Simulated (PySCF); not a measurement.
# What BP86 and CAM-B3LYP cost for SiHSClF2

SiHSClF2 (SMILES F[Si](F)(S)Cl) has 6 atoms, and is taken here as neutral and with spin multiplicity 1. A run at the CAM-B3LYP/pc-2 level (176 basis functions) needed 2.1 min in PySCF, on 1 thread of an Arm Neoverse V1. Every run below took under five minutes.

Neighbour distances: Si–Cl 2.02 Å, Si–S 2.10 Å, Si–F 1.58 Å, S–H 1.35 Å. Single points, run with PySCF 2.14.0. Hardware for each run: 1 thread of an Arm Neoverse V1.
- BP86 (def2-TZVP, 179 functions; density fitting with cc-pvdz-jkfit): 39 s; energy −1348.62921 hartree, HOMO–LUMO gap 5.91 eV, dipole 1.50 D
- CAM-B3LYP (pc-2, 176 functions): 2.1 min; energy −1348.54703 hartree, HOMO–LUMO gap 10.44 eV, dipole 1.64 D

No ratio is drawn from the two times, since the runs differ in settings.

The CAM-B3LYP/pc-2 run was launched with `OMP_NUM_THREADS=1 python run.py`.

Times are wall-clock times, each measured once on a host shared with other jobs, which makes it rough. Results belong to these settings; their convergence is not shown here.
